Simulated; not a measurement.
# How long does PBE0 take for CH7NSi2?

CH7NSi2 has 11 atoms, and is taken here with a charge of +1 and with spin multiplicity 2. A run at the PBE0/def2-TZVPD level (223 basis functions) finished in 18 s, on 2 threads of an Intel Xeon Platinum 8375C (Ice Lake). Every run below took under a minute.

Neighbour distances include: Si–Si 2.62 Å, Si–N 1.75 Å, Si–C 1.90 Å, Si–H 1.50 Å. Single point, computed with an electronic-structure code. Settings: def2-TZVPD (223 functions); unrestricted. PBE0 took 18 s on 2 threads of an Intel Xeon Platinum 8375C (Ice Lake). Result: energy −675.45799 hartree.

Another geometry was used too. Neighbour distances include: Si–Si 2.57 Å, Si–N 1.73 Å, Si–C 1.89 Å, Si–H 1.49 Å. Single point with forces, computed with an electronic-structure code. Settings: def2-mTZVP (103 functions); unrestricted; density fitting. BLYP-D4 took 11 s on 2 threads of an Arm Neoverse V2. Result: energy −675.75304 hartree.

The PBE0/def2-TZVPD run was launched with `dft run input.yaml --threads 2 --pin off --max-ram 4350MiB --events-out events.jsonl --progress --plain --runs-dir runs`.

Each time is the wall time of a single run on a host shared with other jobs, which makes it rough. The program was a development build of December 2026, and later builds may differ in speed. Unless noted, its times include a search for a lower state from other starts. Results belong to these settings; their convergence is not shown here.
